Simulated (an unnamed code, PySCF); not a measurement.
# Timings for C4H6ClF3: r²SCAN, CCSD(T) and more

C4H6ClF3 (SMILES CC(C(F)F)C(F)Cl) has 14 atoms, and is taken here as neutral and with spin multiplicity 1. A run at the CCSD(T)/def2-SVP level (146 basis functions) finished in 35 s in the unnamed code, on 4 threads of an Arm Neoverse V2.

Neighbour distances: C–Cl 1.81 Å, C–F 1.36 Å, C–C 1.52 Å, C–H 1.10 to 1.11 Å. Single points, computed with the unnamed code. Each one ran with 4 threads of an Arm Neoverse V2.

| Method | Basis | Energy (hartree) | Correlation energy (hartree) | Wall time | Notes |
| --- | --- | --- | --- | --- | --- |
| MP2 | def2-TZVPP (343 functions) | −914.59840 | −1.61177 | 7.8 s | 12 frozen orbitals |
| CCSD(T) | def2-SVP (146 functions) | −913.61381 | −1.33170 | 35 s | 12 frozen orbitals |

No cost ratio is given, since the runs differ in settings.

Another geometry was used too. Neighbour distances: C–Cl 1.78 Å, C–F 1.35 to 1.36 Å, C–C 1.53 Å, C–H 1.09 to 1.10 Å. TDDFT calculation with polarisability and fields on a grid, computed with PySCF 2.14.0 (with in-house routines). Settings: def2-SVPD (224 functions); density fitting; PBE0 (6 singlets and 2 triplets). Result: lowest singlet excitation 7.50 eV, HOMO–LUMO gap 9.21 eV.

Neighbour distances: C–Cl 1.78 Å, C–F 1.35 to 1.36 Å, C–C 1.53 Å, C–H 1.09 to 1.10 Å. Single point, run with the unnamed code. Settings: def2-SVP (146 functions); no search from other starts. r²SCAN-D4 took 1.8 s on 4 threads of an Arm Neoverse V2. Result: energy −915.03417 hartree.

The CCSD(T)/def2-SVP run was launched with `dft run input.yaml --threads 4 --pin off --max-ram 7830MiB --events-out events.jsonl --progress --plain --runs-dir runs`.

Times are wall-clock times, each measured once on a host shared with other jobs, which makes it rough. The times of the unnamed code are those of a development build of December 2026. Unless noted, its times include a search for a lower state from other starts. The results hold for the settings shown, and need not be converged.
